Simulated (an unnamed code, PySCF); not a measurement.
# How long does CCSD(T) take for C4H6F2?

C4H6F2 (SMILES FC1CC(F)C1) has 12 atoms, and is taken here as neutral and with spin multiplicity 1. A run at the CCSD(T)/def2-TZVPP level (270 basis functions) needed 78 s in the unnamed code, on 4 threads of an Arm Neoverse V2.

Neighbour distances: C–F 1.37 to 1.38 Å, C–C 1.53 Å, C–H 1.09 Å. Single points, run with the unnamed code. Hardware for each run: 4 threads of an Arm Neoverse V2.

| Method | Basis | Energy (hartree) | Correlation energy (hartree) | HOMO–LUMO gap (eV) | Dipole (D) | Wall time | Notes |
| --- | --- | --- | --- | --- | --- | --- | --- |
| BLYP-D4 | def2-TZVPP (270 functions) | −355.75647 | – | 7.34 | – | 2.0 s |  |
| revPBE-D4 | def2-TZVPP (270 functions) | −355.75029 | – | 7.36 | – | 1.9 s |  |
| B97M-V | def2-TZVPP (270 functions) | −355.77090 | – | 8.07 | – | 8.5 s |  |
| r²SCAN-D4 | def2-TZVPP (270 functions) | −355.66180 | – | 8.22 | 1.02 | 4.3 s | also forces |
| HF | def2-mTZVP (132 functions) | −353.93040 | – | – | 1.23 | 3.5 s | unrestricted; also forces |
| CAM-B3LYP-D4 | def2-TZVPP (270 functions) | −355.71318 | – | 12.22 | – | 2.9 s |  |
| HSE06-D4 | def2-TZVPP (270 functions) | −355.44983 | – | 9.07 | – | 2.9 s |  |
| PBE0-D4 | def2-TZVPP (270 functions) | −355.46770 | – | 9.85 | – | 2.7 s |  |
| PBE-QIDH | def2-TZVPP (270 functions) | −355.41376 | – | – | – | 5.5 s | 6 frozen orbitals |
| MP2 | def2-QZVPP (522 functions) | −355.22305 | −1.25266 | – | – | 25 s | 6 frozen orbitals |
| RPA@PBE | def2-TZVPP (270 functions) | −355.72278 | −1.83250 | – | – | 5.5 s | 6 frozen orbitals |
| CCSD(T) | def2-TZVPP (270 functions) | −355.19495 | −1.23997 | – | – | 78 s | 6 frozen orbitals |

At the same numerical settings on the same kind of machine, PBE-QIDH/def2-TZVPP took about 2.8 times as long as BLYP-D4/def2-TZVPP, RPA@PBE/def2-TZVPP about 2.8 times and CCSD(T)/def2-TZVPP about 39 times. No ratio to BLYP-D4/def2-TZVPP is drawn for r²SCAN-D4/def2-TZVPP or MP2/def2-QZVPP, since the runs differ in settings.

Another geometry was used too. Neighbour distances: C–F 1.37 Å, C–C 1.53 Å, C–H 1.09 Å. Single points, computed with PySCF 2.14.0. Each one ran with 1 thread of an Intel Xeon at 2.5 GHz (Skylake/Cascade Lake).

| Method | Basis | Energy (hartree) | HOMO–LUMO gap (eV) | Dipole (D) | Notes |
| --- | --- | --- | --- | --- | --- |
| PBE | cc-pVDZ (114 functions) | −355.30154 | 7.63 | 1.51 | also forces |
| HF | def2-SVP (114 functions) | −353.53363 | 17.44 | 2.15 | also forces |
| B3LYP | cc-pVDZ (114 functions) | −355.69970 | 9.71 | 1.67 | also forces |
| B2PLYP | def2-SVP (114 functions) | −355.08830 | – | – | 6 frozen orbitals |

The CCSD(T)/def2-TZVPP run was launched with `dft run in.yaml --threads 4 --pin off --events-out ev --progress --plain --max-ram 10444MiB`.

Each time is the wall time of a single run on a shared host, where other jobs can slow it. The unnamed code was a development build of December 2026, and later builds may differ in speed. Unless noted, its times include a search for a lower state from other starts. The results hold for the settings shown, and need not be converged.
